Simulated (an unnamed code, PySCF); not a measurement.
# C8H7N at 4 levels of theory: results, times and hardware

C8H7N (SMILES C#Cc1ccc(N)cc1) has 16 atoms, and is taken here as neutral and with spin multiplicity 1. A run at the CCSD(T)/def2-SVP level (161 basis functions) finished in 95 s in the unnamed code, on 2 threads of an Arm Neoverse V2.

Neighbour distances: C–N 1.38 Å, C–C 1.22 to 1.43 Å, N–H 1.01 Å, C–H 1.07 to 1.09 Å. Single points, run with the unnamed code. Hardware for each run: 2 threads of an Arm Neoverse V2.

| Method | Basis | Energy (hartree) | Correlation energy (hartree) | Wall time | Notes |
| --- | --- | --- | --- | --- | --- |
| MP2 | def2-TZVPP (377 functions) | −362.99109 | −1.45045 | 23 s | 9 frozen orbitals |
| CCSD(T) | def2-SVP (161 functions) | −362.43917 | −1.29640 | 95 s | 9 frozen orbitals |

No ratio is drawn from the two times, since the runs differ in settings.

Another geometry was used too. Neighbour distances: C–N 1.38 Å, C–C 1.20 to 1.41 Å, N–H 1.01 Å, C–H 1.05 to 1.08 Å. TDDFT calculation with polarisability and fields on a grid, computed with PySCF 2.14.0 (with in-house routines). Settings: def2-SVPD (236 functions); density fitting; PBE0 (6 singlets and 2 triplets). Result: lowest singlet excitation 4.59 eV, HOMO–LUMO gap 5.39 eV.

Neighbour distances: C–N 1.38 Å, C–C 1.20 to 1.41 Å, N–H 1.01 Å, C–H 1.05 to 1.08 Å. Single point, run with the unnamed code. Settings: def2-SVP (161 functions); no search from other starts. r²SCAN-D4 took 3.6 s on 2 threads of an Arm Neoverse V2. Result: energy −363.27606 hartree, HOMO–LUMO gap 3.98 eV.

The CCSD(T)/def2-SVP run was launched with `dft run input.yaml --threads 2 --pin off --max-ram 5220MiB --events-out events.jsonl --progress --plain --runs-dir runs`.

Each time is the wall time of a single run on a shared host, where other jobs can slow it. The unnamed code was a development build of December 2026, and later builds may differ in speed. Unless noted, its times include a search for a lower state from other starts. Results belong to these settings; their convergence is not shown here.
